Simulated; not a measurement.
# What r²SCAN and CCSD(T) cost for C3H9PSi2

C3H9PSi2 (SMILES C[SiH]1C=C[SiH2]P1) has 15 atoms, and is taken here as neutral and with spin multiplicity 1. A run at the CCSD(T)/def2-SVP level (141 basis functions) took 16 s, on 4 threads of an Arm Neoverse V1. Every run below took under a minute.

Neighbour distances include: Si–P 2.29 to 2.30 Å, Si–C 1.89 Å, C–C 1.35 Å, P–H 1.43 Å. Single points, run with an electronic-structure code. Each run used 4 threads of an Arm Neoverse V1.
- MP2 (def2-TZVPP, 345 functions; 18 frozen orbitals): 9.6 s; energy −1038.43065 hartree, correlation energy −0.88941 hartree
- CCSD(T) (def2-SVP, 141 functions; 18 frozen orbitals): 16 s; energy −1037.91250 hartree, correlation energy −0.82458 hartree

No cost ratio is given, since the runs differ in settings.

Another geometry was used too. Neighbour distances include: Si–P 2.24 to 2.25 Å, Si–C 1.89 to 1.90 Å, C–C 1.33 Å, P–H 1.38 Å. Single point, computed with an electronic-structure code. Settings: def2-SVP (141 functions); no search from other starts. r²SCAN-D4 took 2.2 s on 4 threads of an Arm Neoverse V1. Result: energy −1039.56064 hartree.

The CCSD(T)/def2-SVP run was launched with `dft run input.yaml --threads 4 --pin off --max-ram 7830MiB --events-out events.jsonl --progress --plain --runs-dir runs`.

Times are wall-clock times, each measured once on a host shared with other jobs, which makes it rough. The program was a development build of December 2026, and later builds may differ in speed. Unless noted, its times include a search for a lower state from other starts. Results belong to these settings; their convergence is not shown here.
